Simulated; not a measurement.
# BP at 3 levels of theory: results, times and hardware

The system is a periodic cell of composition BP. A run at the HSE06 level (128 atoms, 1×1×1 shifted k mesh) needed 46 s, on one NVIDIA H100 GPU and 4 threads of an AMD EPYC 7R13 (Zen 3). Every run below took under a minute.

Cell: 128 atoms, space group F-43m, edges of 12.864 Å, angles of 60°, 11.76 Å³ per atom. Single points, run with an electronic-structure code. Settings: a 1×1×1 shifted k mesh; no spin polarisation. Hardware for each run: one NVIDIA H100 GPU and 4 threads of an AMD EPYC 7R13 (Zen 3).

| Method | Basis | Gap (eV) | Pressure (GPa) | Largest force (eV/Å) | Wall time | Notes |
| --- | --- | --- | --- | --- | --- | --- |
| PBE | PAW (an earlier set), 420 eV | 1.59 | – | – | 2.2 s |  |
| r²SCAN | PAW (an earlier set), 500 eV | 1.78 | −0.8 | 0.050 | 4.1 s | also forces and stress |
| HSE06 | PAW (an earlier set), 420 eV | 2.38 | −2.3 | 0.054 | 46 s | also forces and stress |

No ratio to PBE is drawn for r²SCAN or HSE06, since the runs differ in settings. From PBE to HSE06 the gap goes from 1.59 to 2.38 eV.

Times are wall-clock times, each measured once on a shared host, where other jobs can slow it. Other jobs may have used the GPU too. The program was a development build of December 2026, and later builds may differ in speed. Gaps are read on the k mesh, which can miss the band edges. The results hold for the settings shown, and need not be converged.
